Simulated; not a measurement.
C2H8ClNSi at 8 levels of theory: results, times and hardware

C2H8ClNSi (SMILES C[SiH](Cl)CN) has 13 atoms, and is taken here as neutral and with spin multiplicity 1. A run at the CCSD(T)/def2-TZVPP level (289 basis functions) took 3.6 min, on 4 threads of an Arm Neoverse V2. Every run below took under five minutes.

Neighbour distances include: Si–Cl 2.08 Å, Si–C 1.86 to 1.87 Å, C–N 1.45 Å, Si–H 1.48 Å. Single points, computed with an electronic-structure code. Hardware for each run: 4 threads of an Arm Neoverse V2.

Method     Basis                       Energy (hartree)  Correlation energy (hartree)  HOMO–LUMO gap (eV)  Dipole (D)  Wall time  Notes
PBE-D4     def2-TZVPP (289 functions)  −885.10071        –                             5.32                2.23        2.7 s      also forces
r²SCAN-D4  def2-TZVPP (289 functions)  −885.47880        –                             6.10                2.28        5.0 s      also forces
B3LYP-D4   def2-TZVPP (289 functions)  −885.67394        –                             7.22                2.26        5.5 s      also forces
PBE0-D4    def2-TZVPP (289 functions)  −885.18719        –                             7.71                –           3.3 s
ωB97X-V    def2-TZVPP (289 functions)  −885.46287        –                             12.22               –           8.5 s
B2PLYP     def2-TZVPP (289 functions)  −885.24052        –                             –                   –           6.0 s      13 frozen orbitals
MP2        def2-QZVPP (551 functions)  −884.39530        −0.94866                      –                   –           27 s       13 frozen orbitals
CCSD(T)    def2-TZVPP (289 functions)  −884.39618        −0.97800                      –                   –           3.6 min    13 frozen orbitals

At the same numerical settings on the same kind of machine, r²SCAN-D4/def2-TZVPP took about 1.9 times as long as PBE-D4/def2-TZVPP, and B3LYP-D4/def2-TZVPP about 2.1 times. No ratio to PBE-D4/def2-TZVPP is drawn for the other higher levels, since the runs differ in settings.

The CCSD(T)/def2-TZVPP run was launched with:
    dft run in.yaml --threads 4 --pin off --events-out ev --progress --plain --max-ram 10444MiB

Each time is the wall time of a single run on a shared host, where other jobs can slow it. The program was a development build of December 2026, and later builds may differ in speed. Unless noted, its times include a search for a lower state from other starts. Results belong to these settings; their convergence is not shown here.
